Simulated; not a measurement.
# How long does r²SCAN take for GeSiPH6?

GeSiPH6 (SMILES [PH3+][SiH2][GeH]) has 9 atoms, and is taken here with a charge of +1 and with spin multiplicity 1. A run at the r²SCAN-D4/def2-SVP level (98 basis functions) needed 1.9 s, on 2 threads of an Arm Neoverse V1. Every run below took under ten seconds.

Neighbour distances include: Ge–Si 2.51 Å, Si–P 2.42 Å, Ge–H 1.64 Å, P–H 1.38 Å. Single points, run with an electronic-structure code. Hardware for each run: 2 threads of an Arm Neoverse V1.
- r²SCAN-D4 (def2-SVP, 98 functions; no search from other starts): 1.9 s; energy −2710.61944 hartree
- HF (STO-3G, 42 functions): 0.20 s; energy −2677.55710 hartree

No ratio is drawn from the two times, since the runs differ in settings.

The r²SCAN-D4/def2-SVP run was launched with `dft run input.yaml --threads 2 --pin off --max-ram 4350MiB --events-out events.jsonl --progress --plain --runs-dir runs`.

Times are wall-clock times, each measured once on a host shared with other jobs, which makes it rough. The times of the program are those of a development build of December 2026. Unless noted, its times include a search for a lower state from other starts. The results hold for the settings shown, and need not be converged.
